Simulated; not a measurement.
# C2H8O2Si at 8 levels of theory: results, times and hardware

C2H8O2Si (SMILES C[SiH2]C(O)O) has 13 atoms, and is taken here as neutral and with spin multiplicity 1. A run at the CCSD(T)/def2-TZVPP level (278 basis functions) needed 2.0 min, on 4 threads of an Intel Xeon Platinum 8488C (Sapphire Rapids). Every run below took under five minutes.

Neighbour distances include: Si–C 1.87 to 1.91 Å, C–O 1.40 to 1.41 Å, Si–H 1.49 Å, O–H 0.96 Å. Single points, run with an electronic-structure code. Hardware for each run: 4 threads of an Intel Xeon Platinum 8488C (Sapphire Rapids).

| Method | Basis | Energy (hartree) | Correlation energy (hartree) | HOMO–LUMO gap (eV) | Dipole (D) | Wall time | Notes |
| --- | --- | --- | --- | --- | --- | --- | --- |
| PBE-D4 | def2-TZVPP (278 functions) | −520.65799 | – | 6.04 | 0.65 | 1.9 s | also forces |
| r²SCAN-D4 | def2-TZVPP (278 functions) | −520.92412 | – | 6.89 | 0.64 | 3.1 s | also forces |
| B3LYP-D4 | def2-TZVPP (278 functions) | −521.11591 | – | 7.87 | 0.60 | 3.9 s | also forces |
| PBE0-D4 | def2-TZVPP (278 functions) | −520.69903 | – | 8.37 | – | 2.5 s |  |
| ωB97X-V | def2-TZVPP (278 functions) | −520.95509 | – | 12.73 | – | 6.0 s |  |
| B2PLYP | def2-TZVPP (278 functions) | −520.77653 | – | – | – | 4.7 s | 9 frozen orbitals |
| MP2 | def2-QZVPP (538 functions) | −520.20588 | −1.02950 | – | – | 21 s | 9 frozen orbitals |
| CCSD(T) | def2-TZVPP (278 functions) | −520.19587 | −1.03941 | – | – | 2.0 min | 9 frozen orbitals |

On like hardware and at like settings, r²SCAN-D4/def2-TZVPP took about 1.6 times as long as PBE-D4/def2-TZVPP, and B3LYP-D4/def2-TZVPP about 2.0 times. No ratio to PBE-D4/def2-TZVPP is drawn for the other higher levels, since the runs differ in settings.

The CCSD(T)/def2-TZVPP run was launched with `dft run in.yaml --threads 4 --pin off --events-out ev --progress --plain --max-ram 10444MiB`.

Each time is the wall time of a single run on a shared host, where other jobs can slow it. The times of the program are those of a development build of December 2026. Unless noted, its times include a search for a lower state from other starts. Results belong to these settings; their convergence is not shown here.
